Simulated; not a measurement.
# The cost of calculations on C4H6Mg

C4H6Mg has 11 atoms, and is taken here as neutral and with spin multiplicity 1. A run at the r²SCAN-D4/def2-SVP level (104 basis functions) took 1.5 s, on 2 threads of an Intel Xeon at 2.7 GHz.

Neighbour distances: Mg–C 2.08 to 2.54 Å, C–C 1.29 to 1.51 Å, Mg–H 1.64 Å, C–H 1.08 to 1.09 Å. Single points, computed with an electronic-structure code. Each one ran with 2 threads of an Intel Xeon at 2.7 GHz.
- r²SCAN-D4 (def2-SVP, 104 functions; no search from other starts): 1.5 s; energy −355.71554 hartree
- HF (STO-3G, 35 functions): 0.22 s; energy −350.10232 hartree

No cost ratio is given, since the runs differ in settings.

The r²SCAN-D4/def2-SVP run was launched with `dft run input.yaml --threads 2 --pin off --max-ram 4350MiB --events-out events.jsonl --progress --plain --runs-dir runs`.

Each time is the wall time of a single run on a shared host, where other jobs can slow it. The program was a development build of December 2026, and later builds may differ in speed. Unless noted, its times include a search for a lower state from other starts. The results hold for the settings shown, and need not be converged.
